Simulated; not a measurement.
# How long does r²SCAN take for TeSe2?

The system is a crystal of composition TeSe2. A relaxation of cell and atoms at the r²SCAN+rVV10 level (6 atoms, 4×4×4 k mesh) finished in 2.6 min, on 2 threads of an AMD EPYC 7R13 (Zen 3). Every run below took under five minutes.

Starting cell: 6 atoms, space group C2/c, edges of 5.594, 5.594 and 6.676 Å, angles of 109.7°, 109.7° and 96.2°, 29.87 Å³ per atom. Relaxation of cell and atoms, computed with an electronic-structure code. Further output: fields on a grid. Settings: plane waves to 500 eV with PAW; a 4×4×4 k mesh; no spin polarisation. r²SCAN+rVV10 took 2.6 min on 2 threads of an AMD EPYC 7R13 (Zen 3). Result: relaxed volume 32.48 Å³/atom, gap 0.61 eV.

Starting cell: 6 atoms, space group C2/c, edges of 5.302, 5.302 and 7.581 Å, angles of 109.9°, 109.9° and 90°, 31.13 Å³ per atom. Relaxation of cell and atoms, computed with an electronic-structure code. Settings: plane waves to 420 eV with PAW; a 4×4×4 k mesh; no spin polarisation. PBEsol took 77 s on 2 threads of an AMD EPYC 7R13 (Zen 3). Result: relaxed volume 29.87 Å³/atom, gap 0.13 eV.

The r²SCAN+rVV10 run was launched with `dft run input.yaml --threads 2 --pin off --max-ram 29491MiB --backend cpu --events-out ev --progress --plain --runs-dir out`.

Each time is the wall time of a single run on a host shared with other jobs, which makes it rough. The program was a development build of December 2026, and later builds may differ in speed. Gaps are read on the k mesh, which can miss the band edges. Results belong to these settings; their convergence is not shown here.
